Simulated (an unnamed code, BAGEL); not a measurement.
# How long does B3LYP take for C2H6MgN?

C2H6MgN has 10 atoms, and is taken here with a charge of +1 and with spin multiplicity 1. A run at the B3LYP/6-31G* level (72 basis functions) took 8.4 s in BAGEL, on 1 thread of an AMD EPYC 9R45 (Zen 5). Every run below took under ten seconds.

Neighbour distances: Mg–N 1.91 Å, C–N 1.44 Å, C–H 1.10 Å. Single points, computed with BAGEL 1.2.2. Settings: 6-31G* (72 functions); density fitting with qzvpp-jkfit. Hardware for each run: 1 thread of an AMD EPYC 9R45 (Zen 5).

| Method | Energy (hartree) | HOMO–LUMO gap (eV) | Wall time |
| --- | --- | --- | --- |
| HF | −332.98849 | 6.13 | 0.95 s |
| B3LYP | −334.36025 | 0.64 | 8.4 s |
| PBE0 | −334.06912 | 1.13 | 8.1 s |

No ratio to HF is drawn for B3LYP or PBE0, because of a very short run.

Neighbour distances: Mg–N 1.91 Å, C–N 1.44 Å, C–H 1.10 Å. Single point, run with the unnamed code. Settings: aug-cc-pVDZ (150 functions). SVWN5 took 2.1 s on 4 threads of an Arm Neoverse V1. Result: energy −332.21553 hartree.

The B3LYP/6-31G* run was launched with `BAGEL_NUM_THREADS=1 BAGEL job.json > job.out`.

Times are wall-clock times, each measured once on a shared host, where other jobs can slow it. The times of the unnamed code are those of a development build of December 2026. Unless noted, its times include a search for a lower state from other starts. The results hold for the settings shown, and need not be converged.
